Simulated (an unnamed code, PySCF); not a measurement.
# C6H6S2 at 4 levels of theory: results, times and hardware

C6H6S2 (SMILES Sc1ccc(S)cc1) has 14 atoms, and is taken here as neutral and with spin multiplicity 1. A run at the CCSD(T)/def2-SVP level (150 basis functions) needed 83 s in the unnamed code, on 2 threads of an Arm Neoverse V1.

Neighbour distances: C–S 1.77 Å, C–C 1.39 to 1.41 Å, S–H 1.35 Å, C–H 1.09 Å. Single points, computed with the unnamed code. Each one ran with 2 threads of an Arm Neoverse V1.
- MP2 (def2-TZVPP, 354 functions; 16 frozen orbitals): 30 s; energy −1027.15976 hartree, correlation energy −1.29973 hartree
- CCSD(T) (def2-SVP, 150 functions; 16 frozen orbitals): 83 s; energy −1026.48331 hartree, correlation energy −1.15049 hartree

No cost ratio is given, since the runs differ in settings.

Another geometry was used too. Neighbour distances: C–S 1.77 Å, C–C 1.38 to 1.39 Å, S–H 1.33 Å, C–H 1.08 Å. NMR calculation, run with PySCF 2.14.0 (with in-house routines). Settings: pcSseg-1 (180 functions); density fitting; B3LYP. Result: mean C shielding 47.5 ppm, mean H shielding 26.08 ppm, HOMO–LUMO gap 5.04 eV.

Neighbour distances: C–S 1.77 Å, C–C 1.38 to 1.39 Å, S–H 1.33 Å, C–H 1.08 Å. Single point, computed with the unnamed code. Settings: def2-SVP (150 functions); no search from other starts. r²SCAN-D4 took 5.4 s on 2 threads of an Arm Neoverse V1. Result: energy −1028.02649 hartree, HOMO–LUMO gap 3.87 eV.

The CCSD(T)/def2-SVP run was launched with `dft run input.yaml --threads 2 --pin off --max-ram 5220MiB --events-out events.jsonl --progress --plain --runs-dir runs`.

Each time is the wall time of a single run on a shared host, where other jobs can slow it. The unnamed code was a development build of December 2026, and later builds may differ in speed. Unless noted, its times include a search for a lower state from other starts. Results belong to these settings; their convergence is not shown here.
